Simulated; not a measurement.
# CsLaS2 at 4 levels of theory: results, times and hardware

The system is a crystal of composition CsLaS2. A run at the HSE06 level (4 atoms, 6×6×6 k mesh) finished in 5.0 min, on 4 threads of an AMD EPYC 7R43 (Zen 3). Every run below took under ten minutes.

Cell: 4 atoms, space group R-3m, edges of 8.460 Å, angles of 29.7°, 32.91 Å³ per atom. Single points with forces and stress, run with an electronic-structure code. Settings: a 6×6×6 k mesh; no spin polarisation.
- PBE (plane waves to 420 eV with PAW; also fields on a grid): 4.7 s on 4 threads of an AMD EPYC (Zen 3); gap 2.51 eV, pressure 0.2 GPa, largest force 0.026 eV/Å
- r²SCAN (plane waves to 500 eV with PAW): 7.6 s on 2 threads of an Arm Neoverse V1; gap 2.84 eV, pressure 0.0 GPa, largest force 0.000 eV/Å
- HSE06 (plane waves to 420 eV with PAW; also bands on a path): 5.0 min on 4 threads of an AMD EPYC 7R43 (Zen 3); gap 3.35 eV, pressure −0.3 GPa, largest force 0.041 eV/Å

No ratio to PBE is drawn for r²SCAN or HSE06, since the runs differ in hardware and settings. The gap is 0.84 eV wider with HSE06 than with PBE.

The starting cell is the same as above. Relaxation of cell and atoms, run with an electronic-structure code. Further output: fields on a grid. Settings: plane waves to 420 eV with PAW; a 4×4×4 k mesh; no spin polarisation. HSE06 took 7.2 min on 2 threads of an Arm Neoverse N1. Result: relaxed volume 32.73 Å³/atom, gap 3.35 eV.

Starting cell: 4 atoms, space group R-3m, edges of 8.450 Å, angles of 29.9°, 33.12 Å³ per atom. Relaxations of cell and atoms, computed with an electronic-structure code. Settings: a 6×6×6 k mesh; no spin polarisation. Each run used 2 threads of an Arm Neoverse N1.
- PBEsol (plane waves to 420 eV with PAW): 31 s; relaxed volume 31.51 Å³/atom, gap 2.36 eV
- r²SCAN (plane waves to 500 eV with PAW; also fields on a grid): 63 s; relaxed volume 32.91 Å³/atom, gap 2.84 eV

No cost ratio is given, since the runs differ in settings.

The HSE06 (single point) run was launched with `dft run input.yaml --threads 4 --pin off --max-ram 4608MiB --backend cpu --events-out ev --progress --plain --runs-dir out`.

Each time is the wall time of a single run on a shared host, where other jobs can slow it. The program was a development build of December 2026, and later builds may differ in speed. Gaps are read on the k mesh, which can miss the band edges. Results belong to these settings; their convergence is not shown here.
